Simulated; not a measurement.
BNH3SF at 7 levels of theory: results, times and hardware

BNH3SF (SMILES NB(F)S) has 7 atoms, and is taken here as neutral and with spin multiplicity 1. A run at the CCSD(T)/def2-QZVPP level (331 basis functions) took 14 s, on one NVIDIA H100 GPU and 2 threads of an AMD EPYC 7R13 (Zen 3). Every run below took under a minute.

Neighbour distances include: B–S 1.83 Å, B–F 1.34 Å, B–N 1.39 Å, S–H 1.34 Å. Single points, computed with an electronic-structure code.

Method     Basis                       Energy (hartree)  Correlation energy (hartree)  HOMO–LUMO gap (eV)  Dipole (D)  Wall time  Hardware                                            Notes
PBE-D4     def2-TZVPP (177 functions)  −579.30156        –                             5.69                1.73        2.5 s      2 threads, AMD EPYC 7R13 (Zen 3)                    also forces
r²SCAN-D4  def2-TZVPP (177 functions)  −579.55906        –                             6.46                1.72        3.0 s      2 threads, AMD EPYC 7R13 (Zen 3)                    also forces
B3LYP-D4   def2-TZVPP (177 functions)  −579.70439        –                             7.25                1.73        3.2 s      2 threads, AMD EPYC 7R13 (Zen 3)                    also forces
PBE0-D4    def2-TZVPP (177 functions)  −579.34324        –                             7.85                –           2.2 s      2 threads, AMD EPYC 7R13 (Zen 3)
ωB97M-V    def2-TZVPP (177 functions)  −579.59453        –                             11.55               1.73        7.5 s      2 threads, AMD EPYC 7R13 (Zen 3)                    also forces
B2PLYP     def2-TZVPP (177 functions)  −579.42641        –                             –                   –           3.4 s      2 threads, AMD EPYC 7R13 (Zen 3)                    8 frozen orbitals
CCSD(T)    def2-TZVPP (177 functions)  −578.87730        −0.79120                      –                   –           5.5 s      1 × NVIDIA H100 + 2 threads, AMD EPYC 7R13 (Zen 3)  8 frozen orbitals
CCSD(T)    def2-QZVPP (331 functions)  −578.95558        −0.85007                      –                   –           14 s       1 × NVIDIA H100 + 2 threads, AMD EPYC 7R13 (Zen 3)  8 frozen orbitals

No ratio to PBE-D4/def2-TZVPP is drawn for the higher levels, because of different hardware or settings or possibly different loads on the hosts.

The CCSD(T)/def2-QZVPP run was launched with:
    dft run in.yaml --threads 2 --pin off --events-out ev --progress --plain --max-ram 20480MiB --backend cuda --devices 0, --max-vram 18GiB

Times are wall-clock times, each measured once on a host shared with other jobs, which makes it rough. Other jobs may have used the GPU too. The program was a development build of December 2026, and later builds may differ in speed. Unless noted, its times include a search for a lower state from other starts. Results belong to these settings; their convergence is not shown here.
